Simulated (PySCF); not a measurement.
# C2H8AlO4S at 2 levels of theory: results, times and hardware

C2H8AlO4S (SMILES C[O+]([AlH3-])CS(=O)(=O)[O-]) has 16 atoms, and is taken here with a charge of −1 and with spin multiplicity 1. An NMR calculation at the PBE0/pcSseg-1 level (190 basis functions) needed 30 s in PySCF, on 1 thread of an Arm Neoverse V2. Every run below took under a minute.

Neighbour distances include: S–O 1.45 to 1.46 Å, C–S 1.86 Å, Al–O 1.83 Å, C–O 1.41 to 1.42 Å. NMR calculations, computed with PySCF 2.14.0 (with in-house routines). Settings: pcSseg-1 (190 functions); density fitting. Each run used 1 thread of an Arm Neoverse V2.

| Method | Mean C shielding (ppm) | Mean H shielding (ppm) | HOMO–LUMO gap (eV) | Wall time | Notes |
| --- | --- | --- | --- | --- | --- |
| BP86 | 105.3 | 27.23 | 5.15 | 20 s | continuum solvent, chloroform |
| PBE0 | 112.3 | 27.37 | 6.70 | 30 s | also field gradients and fields on a grid |

No cost ratio is given, since the runs differ in settings.

Times are wall-clock times, each measured once on a host shared with other jobs, which makes it rough. The results hold for the settings shown, and need not be converged.
